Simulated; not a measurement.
# How long does HSE06 take for Ba4Zr3S10?

The system is a crystal of composition Ba4Zr3S10. A run at the HSE06 level (17 atoms, 4×4×4 k mesh) took 8.7 min, on one NVIDIA H100 GPU and 2 threads of an AMD EPYC 7R13 (Zen 3). Every run below took under ten minutes.

Cell: 17 atoms, space group I4/mmm, edges of 18.230 Å, angles of 164.2°, 164.2° and 22.5°, 26.51 Å³ per atom. Single points with forces, stress and bands on a path, computed with an electronic-structure code. Settings: no spin polarisation. Each run used one NVIDIA H100 GPU and 2 threads of an AMD EPYC 7R13 (Zen 3).
- PBE (plane waves to 420 eV with PAW; 8×8×8 mesh): 33 s; gap 0.48 eV, pressure 0.3 GPa, largest force 0.060 eV/Å
- r²SCAN (plane waves to 500 eV with PAW; 8×8×8 mesh): 38 s; gap 0.77 eV, pressure 0.0 GPa, largest force 0.003 eV/Å
- HSE06 (plane waves to 420 eV with PAW; 4×4×4 mesh; also fields on a grid): 8.7 min; gap 1.21 eV, pressure −0.7 GPa, largest force 0.148 eV/Å

No ratio to PBE is drawn for r²SCAN or HSE06, since the runs differ in settings.

Starting cell: 17 atoms, space group I4/mmm, edges of 18.236 Å, angles of 164.1°, 164.1° and 22.5°, 26.63 Å³ per atom. Relaxation of cell and atoms, run with an electronic-structure code. Settings: plane waves to 500 eV with PAW; a 6×6×6 k mesh; no spin polarisation. r²SCAN took 41 s on one NVIDIA H100 GPU and 2 threads of an AMD EPYC 7R13 (Zen 3). Result: relaxed volume 26.51 Å³/atom, gap 0.77 eV.

Times are wall-clock times, each measured once on a host shared with other jobs, which makes it rough. Other jobs may have used the GPU too. The program was a development build of December 2026, and later builds may differ in speed. Gaps are read on the k mesh, which can miss the band edges. The results hold for the settings shown, and need not be converged.
